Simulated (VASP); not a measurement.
# Si (Fd-3m) in VASP: further runs, part 2 of 3

VASP 6.6.1. Earlier steps stand in the parts before.

## (3) Density of states, PBE, non-collinear spin, zero start, spin-orbit coupling

File POSCAR:

```
Si
1.0
    0.0000000000      2.7218511865      2.7218511865
    2.7218511865      0.0000000000      2.7218511865
    2.7218511865      2.7218511865      0.0000000000
Si
2
Direct
    0.5000000000      0.5000000000      0.5000000000
    0.7500000000      0.7500000000      0.7500000000
```

File INCAR.step1:

```
PREC = Accurate ; ENCUT = 520
EDIFF = 1E-6 ; ISMEAR = 0
SIGMA = 0.05 ; LREAL = F
LASPH = T ; NELM = 150
ALGO = Normal ; ISIF = 2
LWAVE = F ; LCHARG = T
MAGMOM = 0 0 0 0 0 0 ; LSORBIT = T
GGA_COMPAT = F ; LORBMOM = T
GGA = PE ; NBANDS = 20
```

File KPOINTS.step1:

```
Automatic mesh
0
Gamma
  6 6 6
```

File INCAR.step2:

```
PREC = Accurate ; ENCUT = 520
EDIFF = 1E-6 ; ISMEAR = -5
SIGMA = 0.05 ; LREAL = F
LASPH = T ; NELM = 150
ALGO = Normal ; ISIF = 2
LWAVE = F ; LCHARG = F
MAGMOM = 0 0 0 0 0 0 ; LORBIT = 11
LSORBIT = T ; GGA_COMPAT = F
LORBMOM = T ; GGA = PE
NBANDS = 20 ; NEDOS = 1001
ICHARG = 11
```

File KPOINTS.step2:

```
Automatic mesh
0
Gamma
  9 9 9
```

Potentials or basis: VASP PAW PBE potentials, release 64 (Si).

The run is started by

```console
$ cat potpaw_PBE.64/Si/POTCAR > POTCAR
$ cp INCAR.step1 INCAR
$ cp KPOINTS.step1 KPOINTS
$ mpirun -np 1 vasp_ncl > vasp.out
$ cp INCAR.step2 INCAR
$ cp KPOINTS.step2 KPOINTS
$ mpirun -np 1 vasp_ncl > vasp.out
```

OUTCAR:

```text
PREC = Accurate
   ENCUT = 520
   EDIFF = 1E-6
   ISMEAR = -5
   LREAL = F
   LASPH = T
   NELM = 150
   ISIF = 2
   LORBIT = 11
   LSORBIT = T
   GGA = PE
   ICHARG = 11

 ion  position               nearest neighbor table
   1  0.500  0.500  0.500-   2 2.36   2 2.36   2 2.36   2 2.36
   2  0.750  0.750  0.750-   1 2.36   1 2.36   1 2.36   1 2.36

  LATTYP: Found a face centered cubic cell.
 ALAT       =     5.4437023730

  Lattice vectors:

 A1 = (   0.0000000000,   2.7218511865,   2.7218511865)
 A2 = (   2.7218511865,   0.0000000000,   2.7218511865)
 A3 = (   2.7218511865,   2.7218511865,   0.0000000000)

Analysis of symmetry for initial positions (statically):
=====================================================================
 Subroutine PRICEL returns:
 Original cell was already a primitive cell.

 Routine SETGRP: Setting up the symmetry group for a
 face centered cubic supercell.

 Subroutine GETGRP returns: Found 48 space group operations
 (whereof 24 operations were pure point group operations)
 out of a pool of 48 trial point group operations.

The static configuration has the point symmetry T_d .
 The point group associated with its full space group is O_h .

Analysis of symmetry for dynamics (positions and initial velocities):
=====================================================================
 Subroutine PRICEL returns:
 Original cell was already a primitive cell.

 Routine SETGRP: Setting up the symmetry group for a
 face centered cubic supercell.

 Subroutine GETGRP returns: Found 48 space group operations
 (whereof 24 operations were pure point group operations)
 out of a pool of 48 trial point group operations.

The dynamic configuration has the point symmetry T_d .
 The point group associated with its full space group is O_h .

Analysis of structural, dynamic, and magnetic symmetry:
=====================================================================
 Subroutine PRICEL returns:
 Original cell was already a primitive cell.

 Routine SETGRP: Setting up the symmetry group for a
 face centered cubic supercell.

 Subroutine GETGRP returns: Found 48 space group operations
 (whereof 24 operations were pure point group operations)
 out of a pool of 48 trial point group operations.

The overall configuration has the point symmetry T_d .
 The point group associated with its full space group is O_h .

 Subroutine INISYM returns: Found 48 space group operations
 (whereof 24 operations are pure point group operations),
 and found     1 'primitive' translations

----------------------------------------------------------------------------------------

                                     Primitive cell

  volume of cell :      40.3295

  direct lattice vectors                    reciprocal lattice vectors
     0.000000000  2.721851186  2.721851186    -0.183698507  0.183698507  0.183698507
     2.721851186  0.000000000  2.721851186     0.183698507 -0.183698507  0.183698507
     2.721851186  2.721851186  0.000000000     0.183698507  0.183698507 -0.183698507

  length of vectors
     3.849278863  3.849278863  3.849278863     0.318175148  0.318175148  0.318175148

  position of ions in fractional coordinates (direct lattice)
     0.500000000  0.500000000  0.500000000
     0.750000000  0.750000000  0.750000000
[... 682 lines left out ...]
     19      17.4766      0.00000
     20      17.4960      0.00000

 [... further k-points ...]
[... 5 lines left out ...]
  --------------------------------------------------------------------------------------
  -------------------------------------------------------------------------------------
  Total        0.2837096      0.2837096      0.2837096      0.0000000      0.0000000      0.0000000
  in kB       11.2709753     11.2709753     11.2709753      0.0000000      0.0000000      0.0000000
  external PRESSURE =      11.2709753 kB  Pullay stress =       0.0000000 kB

 VOLUME and BASIS-vectors are now :
 -----------------------------------------------------------------------------
  energy-cutoff  :      520.00
  volume of cell :       40.33
      direct lattice vectors                 reciprocal lattice vectors
     0.000000000  2.721851186  2.721851186    -0.183698507  0.183698507  0.183698507
     2.721851186  0.000000000  2.721851186     0.183698507 -0.183698507  0.183698507
     2.721851186  2.721851186  0.000000000     0.183698507  0.183698507 -0.183698507

 POSITION                                       TOTAL-FORCE (eV/Angst)
 -----------------------------------------------------------------------------------
      2.72185      2.72185      2.72185         0.000000      0.000000      0.000000
      4.08278      4.08278      4.08278        -0.000000     -0.000000     -0.000000
 -----------------------------------------------------------------------------------
    total drift:                                0.000000     -0.000000     -0.000000

  FREE ENERGIE OF THE ION-ELECTRON SYSTEM (eV)
  ---------------------------------------------------
  free  energy   TOTEN  =       -10.8464422532 eV

  energy  without entropy=      -10.8464422532  energy(sigma->0) =      -10.84644225

 orbital moment (x)

 # of ion     p       tot
 --------------------------------
  1        -0.000  -0.000
  2        -0.000  -0.000
 --------------------------------
           -0.000  -0.000

 orbital moment (y)

 # of ion     p       tot
 --------------------------------
  1         0.000   0.000
  2         0.000   0.000
 --------------------------------
            0.000   0.000

 orbital moment (z)

 # of ion     p       tot
 --------------------------------
  1         0.000   0.000
  2        -0.000  -0.000
 --------------------------------
            0.000   0.000

 Spin-Orbit-Coupling matrix elements

 Ion:    1  E_soc:     -0.0003244
 l=   1
     0.0000000    -0.0000541    -0.0000541
    -0.0000541     0.0000000    -0.0000541
    -0.0000541    -0.0000541     0.0000000
 l=   2
     0.0000000     0.0000000     0.0000000     0.0000000     0.0000000
     0.0000000     0.0000000     0.0000000     0.0000000     0.0000000
     0.0000000     0.0000000     0.0000000     0.0000000     0.0000000
     0.0000000     0.0000000     0.0000000     0.0000000     0.0000000
     0.0000000     0.0000000     0.0000000     0.0000000     0.0000000
 l=   3
     0.0000000     0.0000000     0.0000000     0.0000000     0.0000000     0.0000000     0.0000000
     0.0000000     0.0000000     0.0000000     0.0000000     0.0000000     0.0000000     0.0000000
     0.0000000     0.0000000     0.0000000     0.0000000     0.0000000     0.0000000     0.0000000
     0.0000000     0.0000000     0.0000000     0.0000000     0.0000000     0.0000000     0.0000000
     0.0000000     0.0000000     0.0000000     0.0000000     0.0000000     0.0000000     0.0000000
     0.0000000     0.0000000     0.0000000     0.0000000     0.0000000     0.0000000     0.0000000
     0.0000000     0.0000000     0.0000000     0.0000000     0.0000000     0.0000000     0.0000000

 Ion:    2  E_soc:     -0.0003244
 l=   1
     0.0000000    -0.0000541    -0.0000541
    -0.0000541     0.0000000    -0.0000541
    -0.0000541    -0.0000541     0.0000000
 l=   2
     0.0000000     0.0000000     0.0000000     0.0000000     0.0000000
     0.0000000     0.0000000     0.0000000     0.0000000     0.0000000
     0.0000000     0.0000000     0.0000000     0.0000000     0.0000000
     0.0000000     0.0000000     0.0000000     0.0000000     0.0000000
     0.0000000     0.0000000     0.0000000     0.0000000     0.0000000
 l=   3
     0.0000000     0.0000000     0.0000000     0.0000000     0.0000000     0.0000000     0.0000000
     0.0000000     0.0000000     0.0000000     0.0000000     0.0000000     0.0000000     0.0000000
     0.0000000     0.0000000     0.0000000     0.0000000     0.0000000     0.0000000     0.0000000
     0.0000000     0.0000000     0.0000000     0.0000000     0.0000000     0.0000000     0.0000000
     0.0000000     0.0000000     0.0000000     0.0000000     0.0000000     0.0000000     0.0000000
     0.0000000     0.0000000     0.0000000     0.0000000     0.0000000     0.0000000     0.0000000
     0.0000000     0.0000000     0.0000000     0.0000000     0.0000000     0.0000000     0.0000000

 total charge

# of ion       s       p       d       tot
------------------------------------------
    1        0.750   0.937   0.000   1.688
    2        0.750   0.937   0.000   1.688
--------------------------------------------------
tot          1.501   1.875   0.000   3.376

 magnetization (x)

# of ion       s       p       d       tot
------------------------------------------
    1        0.000   0.000   0.000   0.000
    2       -0.000   0.000   0.000   0.000
--------------------------------------------------
tot         -0.000   0.000   0.000   0.000

 magnetization (y)

# of ion       s       p       d       tot
------------------------------------------
    1        0.000   0.000   0.000   0.000
    2        0.000   0.000   0.000   0.000
--------------------------------------------------
tot          0.000   0.000   0.000   0.000

 magnetization (z)

# of ion       s       p       d       tot
------------------------------------------
    1        0.000  -0.000   0.000   0.000
    2       -0.000  -0.000   0.000  -0.000
--------------------------------------------------
tot          0.000  -0.000   0.000  -0.000
```

Run time: 99 s. Hardware: 1 thread of AMD EPYC 7R43 (Zen 3), shared host; peak memory 0.23 GiB.

What came out:

```yaml
Net_moment: 0.00 μB per cell
Valence_electrons_inside_the_program's_atomic_spheres: Si 1.69
```

Moments on the atoms (μB; x, y, z):
```
Si  0.00 0.00 0.00
Si  0.00 0.00 0.00
```

## (4) Dielectric tensor, LDA

File INCAR:

```
PREC = Accurate
ENCUT = 520
EDIFF = 1E-8
ISMEAR = 0
SIGMA = 0.01
LREAL = F
LASPH = T
NELM = 80
ALGO = Normal
ISIF = 2
LWAVE = F
LCHARG = F
LEPSILON = T
```

File KPOINTS:

```
Automatic mesh
0
Gamma
  8 8 8
```

POSCAR is that of step 3.

Potentials or basis: VASP PAW LDA potentials, release 64 (Si).

The run is started by

```console
$ cat potpaw_LDA.64/Si/POTCAR > POTCAR
$ mpirun -np 1 vasp_std > vasp.out
```

OUTCAR:

```text
PREC = Accurate
   ENCUT = 520
   EDIFF = 1E-8
   ISMEAR = 0
   LREAL = F
   LASPH = T
   NELM = 80
   ISIF = 2
   LEPSILON = T

 ion  position               nearest neighbor table
   1  0.500  0.500  0.500-   2 2.36   2 2.36   2 2.36   2 2.36
   2  0.750  0.750  0.750-   1 2.36   1 2.36   1 2.36   1 2.36

  LATTYP: Found a face centered cubic cell.
 ALAT       =     5.4437023730

  Lattice vectors:

 A1 = (   0.0000000000,   2.7218511865,   2.7218511865)
 A2 = (   2.7218511865,   0.0000000000,   2.7218511865)
 A3 = (   2.7218511865,   2.7218511865,   0.0000000000)

Analysis of symmetry for initial positions (statically):
=====================================================================
 Subroutine PRICEL returns:
 Original cell was already a primitive cell.

 Routine SETGRP: Setting up the symmetry group for a
 face centered cubic supercell.

 Subroutine GETGRP returns: Found 48 space group operations
 (whereof 24 operations were pure point group operations)
 out of a pool of 48 trial point group operations.

The static configuration has the point symmetry T_d .
[... 484 lines left out ...]
  ---------------------------------------------------
  ---------------------------------------------------
  free energy    TOTEN  =        -1.61688695 eV

  energy without entropy =       -1.61688695

------------------------ aborting loop because EDIFF is reached ----------------------------------------

 PIEZOELECTRIC TENSOR FIELD DIRECTION 3  (e Angst)
 -----------------------------------------------------------------------------
     0.00291 -0.00000  0.00000           (  0.00001  0.00000  0.00000)
     0.00000  0.00291  0.00000           (  0.00000  0.00001  0.00000)
     0.00000  0.00000 -0.00937           (  0.00000  0.00000 -0.00000)

 PIEZOELECTRIC TENSOR FIELD DIRECTION 3  (C/m^2)
 -----------------------------------------------------------------------------
     0.00116 -0.00000  0.00000
     0.00000  0.00116  0.00000
     0.00000  0.00000 -0.00372

 MACROSCOPIC STATIC DIELECTRIC TENSOR (including local field effects in DFT)
 ------------------------------------------------------
          14.698569    -0.000000    -0.000000
          -0.000000    14.698569    -0.000000
          -0.000000    -0.000000    14.698569
 ------------------------------------------------------

 PIEZOELECTRIC TENSOR (including local field effects)  for field in x, y, z        (e  Angst)
          XX          YY          ZZ          XY          YZ          ZX
  --------------------------------------------------------------------------------
  x    -0.00000     0.00000     0.00000     0.00000    -0.00000    -0.00000
  y     0.00000     0.00000     0.00000    -0.00000    -0.00000    -0.00000
  z     0.00000     0.00000     0.00000    -0.00000    -0.00000     0.00000

 PIEZOELECTRIC TENSOR (including local field effects)  for field in x, y, z        (C/m^2)
          XX          YY          ZZ          XY          YZ          ZX
  --------------------------------------------------------------------------------
  x    -0.00000     0.00000     0.00000     0.00000    -0.00000    -0.00000
  y     0.00000     0.00000     0.00000    -0.00000    -0.00000    -0.00000
  z     0.00000     0.00000     0.00000    -0.00000    -0.00000     0.00000

 BORN EFFECTIVE CHARGES (including local field effects) (in |e|, cummulative output)
 ---------------------------------------------------------------------------------
 ion    1
    1     0.00000    -0.00000     0.00000
    2     0.00000     0.00000     0.00000
    3     0.00000    -0.00000     0.00000
 ion    2
    1    -0.00000     0.00000    -0.00000
    2     0.00000    -0.00000    -0.00000
    3    -0.00000     0.00000    -0.00000
```

OSZICAR:

```text
N       E                     dE             d eps       ncg     rms          rms(c)
DAV:   1     0.922558445269E+01    0.92256E+01   -0.33268E+03   464   0.802E+02
DAV:   2    -0.118615055001E+02   -0.21087E+02   -0.20653E+02   712   0.892E+01
[... 12 lines left out ...]
RMM:   4    -0.160321790323E+01   -0.37611E-01   -0.35935E-02  1474   0.108E+00    0.156E-01
RMM:   5    -0.161605820399E+01   -0.12840E-01   -0.10843E-03  1483   0.262E-01    0.259E-02
RMM:   6    -0.161667707500E+01   -0.61887E-03   -0.29853E-05  1537   0.414E-02    0.158E-02
RMM:   7    -0.161683103038E+01   -0.15396E-03   -0.16575E-06  1540   0.998E-03    0.108E-03
RMM:   8    -0.161688981919E+01   -0.58789E-04   -0.11136E-07  1602   0.195E-03    0.236E-04
RMM:   9    -0.161688511530E+01    0.47039E-05    0.42094E-08  1602   0.554E-04    0.533E-05
RMM:  10    -0.161688694821E+01   -0.18329E-05    0.38046E-07  1168   0.814E-05    0.923E-06
```

It took 2.2 min on 1 thread of Intel Xeon Platinum 8375C at 2.90GHz (Ice Lake), shared host; peak memory 0.17 GiB.

Results:

```
Band gap on the k mesh                  : 0.53 eV, indirect (least direct gap 2.52 eV)
Electronic dielectric tensor (diagonal) : 14.70
Born charges (mean of the diagonal)     : Si +0.00 e
```

Levels at points of the mesh, in eV from the valence-band top:
| k point | band 2 | band 3 | band 4 | band 5 | band 6 | band 7 |
| --- | --- | --- | --- | --- | --- | --- |
| (0.00, 0.00, 0.00) | 0.00 | 0.00 | 0.00 | 2.52 | 2.52 | 2.52 |
| (0.50, 0.00, 0.00) | -6.96 | -1.19 | -1.19 | 1.40 | 3.29 | 3.29 |
| (0.50, 0.50, 0.00) | -7.79 | -2.83 | -2.83 | 0.62 | 0.62 | 9.92 |

Electronic dielectric tensor:
```
14.70  0.00  0.00
 0.00 14.70  0.00
 0.00  0.00 14.70
```

Born effective charge tensors (e):
atom 1, Si
```
0.00 0.00 0.00
0.00 0.00 0.00
0.00 0.00 0.00
```
atom 2, Si
```
0.00 0.00 0.00
0.00 0.00 0.00
0.00 0.00 0.00
```

Caveat: the gap is small at this level, which inflates the dielectric constant. LDA gaps usually lie below the measured ones, often by a third to a half.

## (5) Elastic constants, PBE

File INCAR:

```
PREC = Accurate
ENCUT = 600
EDIFF = 1E-8
ISMEAR = -1
SIGMA = 0.05
LREAL = False
LASPH = True
NELM = 100
ALGO = Normal
ISIF = 3
LWAVE = False
LCHARG = False
GGA = PE
IBRION = 6
NFREE = 2
POTIM = 0.015
NSW = 1
```

File KPOINTS:

```
regular mesh
0
Gamma
  6 6 6
```

POSCAR is that of step 4.

Potentials or basis: VASP PAW PBE potentials, release 64 (Si).

The run is started by

```console
$ cat potpaw_PBE.64/Si/POTCAR > POTCAR
$ mpirun -np 1 vasp_std > vasp.out
```

Run time: 80 s. Hardware: 1 thread of Intel Xeon 6975P-C (Granite Rapids), shared host; peak memory 0.19 GiB.

It converged, with:

* Elastic constants C11, C12, C44: 159, 63, 76 GPa
* Voigt bulk modulus: 95 GPa
* Highest phonon frequency at Γ: 511 cm⁻¹

Phonon frequencies in cm⁻¹ (negative: imaginary):
```csv
q point,frequencies
"(0.000, 0.000, 0.000)",0 0 0 511 511 511
```

Elastic tensor in Voigt notation (GPa, in the Cartesian axes of the cell as first typed):
```
159  63  63   0   0   0
 63 159  63   0   0   0
 63  63 159   0   0   0
  0   0   0  76   0   0
  0   0   0   0  76   0
  0   0   0   0   0  76
```

Clamped-ion elastic tensor (GPa):
```
159  63  63   0   0   0
 63 159  63   0   0   0
 63  63 159   0   0   0
  0   0   0 103   0   0
  0   0   0   0 103   0
  0   0   0   0   0 103
```

Pressure term: the cell is under a pressure of 1.3 GPa, the mean of the first three numbers on the first "in kB" line of OUTCAR. That line isn't among those quoted here. With IBRION = 6, VASP's tables follow a convention in which the nine constants of the upper-left block (C11, C12, …, C33) lack the cell's pressure, while stability, moduli and sound speeds follow from the slopes of stress against strain, which include it. So 1.3 GPa was added to those nine, and the others, such as C44, are unchanged. That makes C11 159 GPa in place of 158, and the Voigt bulk modulus 95 GPa in place of 94.

Caveat: the cell is under stress, which shifts elastic constants.

(Continued in part 3 of 3.)
